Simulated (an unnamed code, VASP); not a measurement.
# Timings for K8Ta7WO24: PBEsol and HSE06

The system is a supercell of composition K8Ta7WO24. A run at the HSE06 level (40 atoms, 1×1×1 shifted k mesh) needed 33 s in the unnamed code, on one NVIDIA H100 GPU and 2 threads of an AMD EPYC 7R13 (Zen 3).

Cell: 40 atoms, edges of 7.971 Å, angles of 90°, 12.66 Å³ per atom. Single point with forces, populations, fields on a grid and analysis of states, run with the unnamed code. Settings: plane waves to 420 eV with PAW; a 1×1×1 shifted k mesh; spin-polarised; symmetry off. HSE06 took 33 s on one NVIDIA H100 GPU and 2 threads of an AMD EPYC 7R13 (Zen 3). Result: gap 1.08 eV, largest force 0.444 eV/Å, net moment 1.00 μB.

The cell is the same as above. Single point with forces, stress and populations, run with VASP 6.6.1. Settings: plane waves to 520 eV with PAW (K_sv, O, Ta_pv, W_sv); a 1×1×1 shifted k mesh; spin-polarised; symmetry off. PBEsol result: pressure −0.3 GPa, largest force 0.097 eV/Å, net moment 0.93 μB.

The HSE06 run was launched with `dft run in.yaml --threads 2 --pin off --max-ram 20900MiB --runs-dir r --events-out ev --progress --plain --backend cuda --devices 0, --max-vram 18GiB`.

Times are wall-clock times, each measured once on a host shared with other jobs, which makes it rough. Other jobs may have used the GPU too. The unnamed code was a development build of December 2026, and later builds may differ in speed. With spin, its times can include a search for a lower state. Gaps lie between the cell's highest filled and lowest empty level on the k mesh. The 1×1×1 mesh is coarse, and a denser one would cost more. Results belong to these settings; their convergence is not shown here.
